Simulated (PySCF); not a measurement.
# How long does B3LYP take for CH8SSeSi2?

CH8SSeSi2 (SMILES [SiH3]CS[SiH2][SeH]) has 13 atoms, and is taken here as neutral and with spin multiplicity 1. An NMR calculation at the B3LYP/pcSseg-1 level (170 basis functions) needed 20 s in PySCF, on 1 thread of an Arm Neoverse V2. Every run below took under a minute.

Neighbour distances include: Si–Se 2.27 Å, Si–S 2.15 Å, C–S 1.84 Å, Si–C 1.89 Å. NMR calculations, computed with PySCF 2.14.0 (with in-house routines). Settings: pcSseg-1 (170 functions); density fitting.

| Method | Mean C shielding (ppm) | Mean H shielding (ppm) | HOMO–LUMO gap (eV) | Wall time | Hardware |
| --- | --- | --- | --- | --- | --- |
| KT3 | 168.3 | 28.02 | 4.66 | 22 s | 1 thread, Arm Neoverse V2 |
| PBE | 166.1 | 27.72 | 4.58 | 22 s | 1 thread, Arm Neoverse V2 |
| B3LYP | 166.1 | 28.09 | 6.20 | 20 s | 1 thread, Arm Neoverse V2 |
| PBE0 | 173.0 | 27.89 | 6.60 | 22 s | 1 thread, Arm Neoverse V1 |

With matching settings and hardware, B3LYP took about 0.90 times as long as PBE. A ratio under one can come from fewer iterations or a quieter host. No ratio to PBE is drawn for PBE0, since the runs differ in hardware.

Each time is the wall time of a single run on a shared host, where other jobs can slow it. The results hold for the settings shown, and need not be converged.
